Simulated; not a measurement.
# CH2B2BrLi: results and run times by method

CH2B2BrLi has 7 atoms, and is taken here as neutral and with spin multiplicity 1. A run at the CCSD(T)/def2-SVP level (93 basis functions) needed 6.3 s, on 1 thread of an Intel Xeon 6975P-C (Granite Rapids). Every run below took under ten seconds.

Neighbour distances include: B–Br 2.00 Å, Li–Br 2.51 Å, B–C 1.43 to 1.49 Å, B–B 1.60 Å. Single points, computed with an electronic-structure code. Each run used 1 thread of an Intel Xeon 6975P-C (Granite Rapids).
- PBE0 (def2-TZVPD, 203 functions; also forces): 8.7 s; energy −2670.30443 hartree, HOMO–LUMO gap 5.41 eV, dipole 5.09 D
- MP2 (def2-TZVPP, 188 functions; 12 frozen orbitals): 4.5 s; energy −2668.98805 hartree, correlation energy −0.67849 hartree
- CCSD(T) (def2-SVP, 93 functions; 12 frozen orbitals): 6.3 s; energy −2668.47898 hartree, correlation energy −0.58388 hartree

No ratio to PBE0/def2-TZVPD is drawn for MP2/def2-TZVPP or CCSD(T)/def2-SVP, since the runs differ in settings.

Another geometry was used too. Neighbour distances include: B–Br 2.00 Å, Li–Br 2.56 Å, B–C 1.43 to 1.49 Å, B–B 1.60 Å. Single point, run with an electronic-structure code. Settings: def2-SVP (93 functions); no search from other starts. r²SCAN-D4 took 1.6 s on 1 thread of an Intel Xeon 6975P-C (Granite Rapids). Result: energy −2670.25485 hartree.

The CCSD(T)/def2-SVP run was launched with `dft run input.yaml --threads 1 --pin off --max-ram 2610MiB --events-out events.jsonl --progress --plain --runs-dir runs`.

Each time is the wall time of a single run on a shared host, where other jobs can slow it. The times of the program are those of a development build of December 2026. Unless noted, its times include a search for a lower state from other starts. The results hold for the settings shown, and need not be converged.
